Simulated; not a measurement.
PNH4Te at 11 levels of theory: results, times and hardware

PNH4Te (SMILES NP[TeH]) has 7 atoms, and is taken here as neutral and with spin multiplicity 1. A run at the CCSD(T)/def2-TZVPP level (179 basis functions) finished in 76 s, on 2 threads of an Arm Neoverse V2. Every run below took under five minutes.

Neighbour distances include: P–Te 2.50 Å, P–N 1.69 Å, Te–H 1.66 Å, P–H 1.42 Å. Single points, computed with an electronic-structure code. Settings: core potential. Hardware for each run: 2 threads of an Arm Neoverse V2.

Method      Basis                       Energy (hartree)  Correlation energy (hartree)  HOMO–LUMO gap (eV)  Dipole (D)  Wall time  Notes
LDA         def2-TZVPP (179 functions)  −664.46877        –                             3.70                –           1.3 s
revPBE-D4   def2-TZVPP (179 functions)  −666.56889        –                             3.77                –           2.1 s
B97M-V      def2-TZVPP (179 functions)  −666.47736        –                             4.19                –           8.0 s
r²SCAN-D4   def2-TZVPP (179 functions)  −666.63530        –                             4.19                1.96        4.2 s      also forces
HSE06-D4    def2-TZVPP (179 functions)  −666.39745        –                             4.80                –           3.2 s
PBE0-D4     def2-TZVPP (179 functions)  −666.40928        –                             5.56                –           2.8 s
r²SCANh-D4  def2-TZVPP (179 functions)  −666.61868        –                             4.85                –           5.0 s
B2PLYP      def2-TZVPP (179 functions)  −666.23916        –                             –                   –           5.5 s      10 frozen orbitals
MP2         def2-QZVPP (329 functions)  −665.60893        −1.02586                      –                   –           15 s       10 frozen orbitals
RPA@PBE     def2-TZVPP (179 functions)  −665.75110        −1.22539                      –                   –           4.5 s      10 frozen orbitals
CCSD(T)     def2-TZVPP (179 functions)  −665.43721        −0.86903                      –                   –           76 s       10 frozen orbitals

At the same numerical settings on the same kind of machine, B2PLYP/def2-TZVPP took about 4.2 times as long as LDA/def2-TZVPP, RPA@PBE/def2-TZVPP about 3.5 times and CCSD(T)/def2-TZVPP about 58 times. No ratio to LDA/def2-TZVPP is drawn for r²SCAN-D4/def2-TZVPP or MP2/def2-QZVPP, since the runs differ in settings.

The CCSD(T)/def2-TZVPP run was launched with:
    dft run in.yaml --threads 2 --pin off --events-out ev --progress --plain --max-ram 4352MiB

Each time is the wall time of a single run on a host shared with other jobs, which makes it rough. The program was a development build of December 2026, and later builds may differ in speed. Unless noted, its times include a search for a lower state from other starts. The results hold for the settings shown, and need not be converged.
